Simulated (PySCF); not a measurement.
# How long does PBE0 take for C4H11N3?

C4H11N3 (SMILES [H]N=CC(CN)CN) has 18 atoms, and is taken here as neutral and with spin multiplicity 1. A TDDFT calculation at the PBE0/def2-SVPD level (228 basis functions) took 34 s in PySCF, on 1 thread of an Arm Neoverse V1.

Neighbour distances: C–N 1.26 to 1.45 Å, C–C 1.49 to 1.56 Å, N–H 1.01 to 1.02 Å, C–H 1.09 to 1.10 Å. TDDFT calculations with polarisability, run with PySCF 2.14.0 (with in-house routines). Settings: density fitting. Each one ran with 1 thread of an Arm Neoverse V1.

| Method | Basis | Lowest singlet excitation (eV) | HOMO–LUMO gap (eV) | Wall time | Notes |
| --- | --- | --- | --- | --- | --- |
| BLYP | 6-311+G(2d,p) (255 functions) | 3.81 | 3.67 | 56 s | 1 singlet and 5 triplets |
| PBE0 | def2-SVPD (228 functions) | 4.89 | 6.14 | 34 s | 6 singlets and 2 triplets |

No ratio is drawn from the two times, since the runs differ in settings.

Times are wall-clock times, each measured once on a host shared with other jobs, which makes it rough. The results hold for the settings shown, and need not be converged.
